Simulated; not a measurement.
What PBE and CCSD(T) cost for Ti2S2

Ti2S2 has 4 atoms, and is taken here with a charge of +1 and with spin multiplicity 2. A run at the CCSD(T)/def2-TZVP level (164 basis functions) finished in 5.9 min, on 4 threads of an Arm Neoverse V2, building on an earlier run. Every run below took under ten minutes.

Neighbour distances: Ti–Ti 2.22 Å, Ti–S 2.39 Å, S–S 2.16 Å. Single points, computed with an electronic-structure code. Settings: def2-TZVP (164 functions); unrestricted; no search from other starts; started from an earlier run. Hardware for each run: 4 threads of an Arm Neoverse V2.

Method     Energy (hartree)  Correlation energy (hartree)  Wall time  Notes
PBE-D4     −2494.36887       –                             9.5 s      also forces
r²SCAN-D4  −2495.00725       –                             43 s
HF         −2491.74708       –                             12 s
HSE06-D4   −2494.39837       –                             23 s
PBE0-D4    −2494.42827       –                             26 s
CCSD(T)    −2492.75358       −1.00650                      5.9 min    20 frozen orbitals

No ratio to PBE-D4 is drawn for the higher levels, since the runs differ in settings. ⟨S²⟩ of the unrestricted determinant reaches 2.63, against 0.75 for a pure spin state. The T1 diagnostic reaches 0.066, so coupled cluster is less dependable here than usual.

The CCSD(T) run was launched with:
    dft run in.yaml --threads 4 --pin off --events-out ev --progress --plain --max-ram 4787MiB

Each time is the wall time of a single run on a host shared with other jobs, which makes it rough. The program was a development build of December 2026, and later builds may differ in speed. The results hold for the settings shown, and need not be converged.
